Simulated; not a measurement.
The cost of calculations on C2H6FISi

C2H6FISi (SMILES C[SiH](I)CF) has 11 atoms, and is taken here as neutral and with spin multiplicity 1. A run at the CCSD(T)/def2-TZVPP level (269 basis functions) took 3.5 s, on one NVIDIA H100 GPU and 2 threads of an AMD EPYC 7R13 (Zen 3). Every run below took under a minute.

Neighbour distances include: Si–I 2.45 Å, Si–C 1.86 to 1.89 Å, C–F 1.39 Å, Si–H 1.48 Å. Single points, run with an electronic-structure code. Settings: core potential.

Method     Basis                       Energy (hartree)  Correlation energy (hartree)  HOMO–LUMO gap (eV)  Dipole (D)  Wall time  Hardware                                            Notes
PBE-D4     def2-TZVPP (269 functions)  −766.63817        –                             5.20                0.78        4.4 s      2 threads, AMD EPYC 7R13 (Zen 3)                    also forces
r²SCAN-D4  def2-TZVPP (269 functions)  −767.00248        –                             5.82                0.80        7.5 s      2 threads, AMD EPYC 7R13 (Zen 3)                    also forces
B3LYP-D4   def2-TZVPP (269 functions)  −767.13741        –                             6.79                0.74        8.5 s      2 threads, AMD EPYC 7R13 (Zen 3)                    also forces
PBE0-D4    def2-TZVPP (269 functions)  −766.70711        –                             7.25                –           5.5 s      2 threads, AMD EPYC 7R13 (Zen 3)
ωB97M-V    def2-TZVPP (269 functions)  −766.89023        –                             11.22               0.77        18 s       2 threads, AMD EPYC 7R13 (Zen 3)                    also forces
B2PLYP     def2-TZVPP (269 functions)  −766.58204        –                             –                   –           10 s       2 threads, AMD EPYC 7R13 (Zen 3)                    12 frozen orbitals
MP2        def2-QZVPP (503 functions)  −765.85906        −1.44393                      –                   –           2.8 s      1 × NVIDIA H100 + 2 threads, AMD EPYC 7R13 (Zen 3)  12 frozen orbitals
CCSD(T)    def2-TZVPP (269 functions)  −765.65818        −1.26126                      –                   –           3.5 s      1 × NVIDIA H100 + 2 threads, AMD EPYC 7R13 (Zen 3)  12 frozen orbitals

On like hardware and at like settings, r²SCAN-D4/def2-TZVPP took about 1.7 times as long as PBE-D4/def2-TZVPP, and B3LYP-D4/def2-TZVPP about 1.9 times. No ratio to PBE-D4/def2-TZVPP is drawn for the other higher levels, because of different hardware or settings or possibly different loads on the hosts.

Neighbour distances at the start include: Si–I 2.48 Å, Si–C 1.88 to 1.91 Å, C–F 1.40 Å, Si–H 1.50 Å. Geometry optimisation, run with an electronic-structure code. Settings: def2-TZVP (216 functions); core potential. PBE0-D4 took 13 s on one NVIDIA H100 GPU and 2 threads of an AMD EPYC 7R13 (Zen 3). Result: energy −766.70504 hartree, dipole 0.76 D.

The CCSD(T)/def2-TZVPP run was launched with:
    dft run in.yaml --threads 2 --pin off --events-out ev --progress --plain --max-ram 22528MiB --backend cuda --devices 0, --max-vram 18GiB

Times are wall-clock times, each measured once on a host shared with other jobs, which makes it rough. Other jobs may have used the GPU too. The times of the program are those of a development build of December 2026. Unless noted, its times include a search for a lower state from other starts. Results belong to these settings; their convergence is not shown here.
